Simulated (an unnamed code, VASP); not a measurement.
# How long does r²SCAN take for PtInBr5?

The system is a crystal of composition PtInBr5. A relaxation of cell and atoms at the r²SCAN+rVV10 level (7 atoms, 6×6×6 k mesh) needed 83 s in the unnamed code, on 4 threads of an Arm Neoverse V1.

Starting cell: 7 atoms, space group Immm, edges of 7.150 Å, angles of 139°, 108.5° and 85.9°, 31.30 Å³ per atom. Relaxation of cell and atoms, run with the unnamed code. Settings: plane waves to 500 eV with PAW; a 6×6×6 k mesh; no spin polarisation. r²SCAN+rVV10 took 83 s on 4 threads of an Arm Neoverse V1. Result: relaxed volume 31.51 Å³/atom, no gap.

The cell is the same as at the start above. Single point with forces and stress, computed with VASP 6.6.1. Settings: plane waves to 500 eV with PAW (Br, In_d, Pt); a 6×6×6 k mesh; no spin polarisation; PBEsol. Result: no gap, pressure 0.0 GPa, largest force 0.008 eV/Å.

The r²SCAN+rVV10 run was launched with `dft run input.yaml --threads 4 --pin off --max-ram 4608MiB --backend cpu --events-out ev --progress --plain --runs-dir out`.

Times are wall-clock times, each measured once on a shared host, where other jobs can slow it. The times of the unnamed code are those of a development build of December 2026. The results hold for the settings shown, and need not be converged.
